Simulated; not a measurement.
# What PBE and r²SCAN cost for Li2HgSiSe4

The system is a crystal of composition Li2HgSiSe4. A run at the r²SCAN level (8 atoms, 6×6×6 k mesh) took 35 s, on 2 threads of an Arm Neoverse V2. Every run below took under five minutes.

Cell: 8 atoms, space group I-42m, edges of 7.063 Å, angles of 131.8°, 131.8° and 70.6°, 24.00 Å³ per atom. Single points with forces, stress and bands on a path, computed with an electronic-structure code. Settings: a 6×6×6 k mesh; no spin polarisation. Each run used 2 threads of an Arm Neoverse V2.

| Method | Basis | Gap (eV) | Pressure (GPa) | Largest force (eV/Å) | Wall time |
| --- | --- | --- | --- | --- | --- |
| PBE | PAW, 420 eV | 1.25 | 1.4 | 0.206 | 17 s |
| r²SCAN | PAW, 500 eV | 1.60 | 0.0 | 0.001 | 35 s |

No cost ratio is given, since the runs differ in settings.

Starting cell: 8 atoms, space group I-42m, edges of 7.023 Å, angles of 131.9°, 131.9° and 70.4°, 23.50 Å³ per atom. Relaxation of cell and atoms, run with an electronic-structure code. Settings: plane waves to 500 eV with PAW; a 6×6×6 k mesh; no spin polarisation. r²SCAN+rVV10 took 73 s on 4 threads of an Arm Neoverse V1. Result: relaxed volume 23.57 Å³/atom, gap 1.64 eV.

The r²SCAN run was launched with `dft run input.yaml --threads 2 --pin off --max-ram 3686MiB --backend cpu --events-out ev --progress --plain --runs-dir out`.

Times are wall-clock times, each measured once on a host shared with other jobs, which makes it rough. The program was a development build of December 2026, and later builds may differ in speed. Gaps are read on the k mesh, which can miss the band edges. The results hold for the settings shown, and need not be converged.
